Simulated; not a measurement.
# What PBE and CCSD(T) cost for C2H7GaGe

C2H7GaGe has 11 atoms, and is taken here as neutral and with spin multiplicity 1. A run at the CCSD(T)/def2-TZVPP level (256 basis functions) needed 5.1 min, on 4 threads of an Arm Neoverse V1. Every run below took under ten minutes.

Neighbour distances include: Ge–C 1.93 Å, Ga–C 2.40 Å, C–C 1.36 Å, Ge–H 1.53 to 1.59 Å. Single points, computed with an electronic-structure code. Each one ran with 4 threads of an Arm Neoverse V1.

| Method | Basis | Energy (hartree) | Correlation energy (hartree) | HOMO–LUMO gap (eV) | Dipole (D) | Wall time | Notes |
| --- | --- | --- | --- | --- | --- | --- | --- |
| PBE-D4 | def2-TZVPP (256 functions) | −4081.53179 | – | 3.21 | 1.15 | 3.6 s | also forces |
| r²SCAN-D4 | def2-TZVPP (256 functions) | −4082.17493 | – | 3.52 | 1.36 | 7.0 s | also forces |
| B3LYP-D4 | def2-TZVPP (256 functions) | −4082.36583 | – | 4.49 | 1.34 | 7.5 s | also forces |
| PBE0-D4 | def2-TZVPP (256 functions) | −4081.63359 | – | 4.80 | – | 5.0 s |  |
| ωB97X-V | def2-TZVPP (256 functions) | −4081.84518 | – | 8.71 | – | 13 s |  |
| B2PLYP | def2-TZVPP (256 functions) | −4081.42787 | – | – | – | 9.0 s | 20 frozen orbitals |
| MP2 | def2-QZVPP (502 functions) | −4079.82937 | −1.37134 | – | – | 42 s | 20 frozen orbitals |
| CCSD(T) | def2-TZVPP (256 functions) | −4079.27769 | −0.90515 | – | – | 5.1 min | 20 frozen orbitals |

On like hardware and at like settings, r²SCAN-D4/def2-TZVPP took about 1.9 times as long as PBE-D4/def2-TZVPP, and B3LYP-D4/def2-TZVPP about 2.1 times. No ratio to PBE-D4/def2-TZVPP is drawn for the other higher levels, since the runs differ in settings.

The CCSD(T)/def2-TZVPP run was launched with `dft run in.yaml --threads 4 --pin off --events-out ev --progress --plain --max-ram 10444MiB`.

Times are wall-clock times, each measured once on a host shared with other jobs, which makes it rough. The program was a development build of December 2026, and later builds may differ in speed. Unless noted, its times include a search for a lower state from other starts. Results belong to these settings; their convergence is not shown here.
